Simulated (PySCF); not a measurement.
# What WP04 and PBE0 cost for C6H11F3Ge

C6H11F3Ge (SMILES CC1[CH2][GeH2][CH2]C1C(F)(F)F) has 21 atoms, and is taken here as neutral and with spin multiplicity 1. An NMR calculation at the PBE0/pcSseg-1 level (249 basis functions) needed 91 s in PySCF, on 1 thread of an Arm Neoverse V1. Every run below took under five minutes.

Neighbour distances include: Ge–C 1.97 to 1.98 Å, C–F 1.34 Å, C–C 1.52 to 1.55 Å, Ge–H 1.54 Å. NMR calculations, run with PySCF 2.14.0 (with in-house routines). Settings: pcSseg-1 (249 functions); density fitting. Hardware for each run: 1 thread of an Arm Neoverse V1.

| Method | Mean C shielding (ppm) | Mean H shielding (ppm) | HOMO–LUMO gap (eV) | Wall time | Notes |
| --- | --- | --- | --- | --- | --- |
| PBE0 | 138.5 | 29.39 | 9.02 | 91 s | also field gradients |
| WP04 | 123.7 | 29.79 | 8.50 | 80 s |  |

No cost ratio is given, since the runs differ in settings.

Times are wall-clock times, each measured once on a host shared with other jobs, which makes it rough. The results hold for the settings shown, and need not be converged.
